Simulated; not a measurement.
# Timings for C2H5S: PBE, CCSD(T) and more

C2H5S has 8 atoms, and is taken here with a charge of −1 and with spin multiplicity 1. A run at the CCSD(T)/def2-TZVPPD level (210 basis functions) took 71 s, on 2 threads of an Arm Neoverse V1. Every run below took under five minutes.

Neighbour distances: C–S 1.62 to 1.89 Å, S–H 1.48 Å, C–H 1.09 to 1.11 Å. Single points, computed with an electronic-structure code. Settings: def2-TZVPPD (210 functions). Each one ran with 2 threads of an Arm Neoverse V1.

| Method | Energy (hartree) | Correlation energy (hartree) | HOMO–LUMO gap (eV) | Wall time | Notes |
| --- | --- | --- | --- | --- | --- |
| PBE-D4 | −477.05169 | – | – | 2.4 s |  |
| r²SCAN-D4 | −477.24484 | – | – | 5.5 s |  |
| B3LYP-D4 | −477.35463 | – | – | 3.9 s |  |
| PBE0-D4 | −477.08230 | – | 3.19 | 3.4 s |  |
| ωB97M-V | −477.23774 | – | – | 12 s |  |
| CCSD(T) | −476.66506 | −0.64209 | – | 71 s | 7 frozen orbitals |

On like hardware and at like settings, r²SCAN-D4 took about 2.3 times as long as PBE-D4, ωB97M-V about 5.0 times and CCSD(T) about 29 times. The highest filled level lies above zero in at least one run, where the extra charge is then held only by the finite basis.

The CCSD(T) run was launched with `dft run in.yaml --threads 2 --pin off --events-out ev --progress --plain --max-ram 4352MiB`.

Each time is the wall time of a single run on a shared host, where other jobs can slow it. The times of the program are those of a development build of December 2026. Unless noted, its times include a search for a lower state from other starts. The results hold for the settings shown, and need not be converged.
